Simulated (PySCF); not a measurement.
What TPSS and M06-L cost for C4H12BiO4

C4H12BiO4 has 21 atoms, and is taken here with a charge of −1 and with spin multiplicity 1. A run at the M06-L level (198 basis functions) took 29 s in PySCF, on 4 threads of an Arm Neoverse V1, building on an earlier run. Every run below took under a minute.

Neighbour distances: Bi–O 2.19 Å, C–O 1.36 Å, C–H 1.12 Å. Single points with forces, computed with PySCF 2.14.0. Settings: Bi def2-SVP with ECP60, O def2-SVP, C def2-SVP, H def2-SVP (198 functions); density fitting; started from an earlier run. Each run used 4 threads of an Arm Neoverse V1.

Method  Energy (hartree)  HOMO–LUMO gap (eV)  Wall time
M06-L   −674.88395        5.18                29 s
TPSS    −674.82080        4.78                25 s

No cost ratio is given, because of a start from an earlier run.

The M06-L run was launched with:
    OMP_NUM_THREADS=4 python run.py

Each time is the wall time of a single run on a shared host, where other jobs can slow it. Results belong to these settings; their convergence is not shown here.
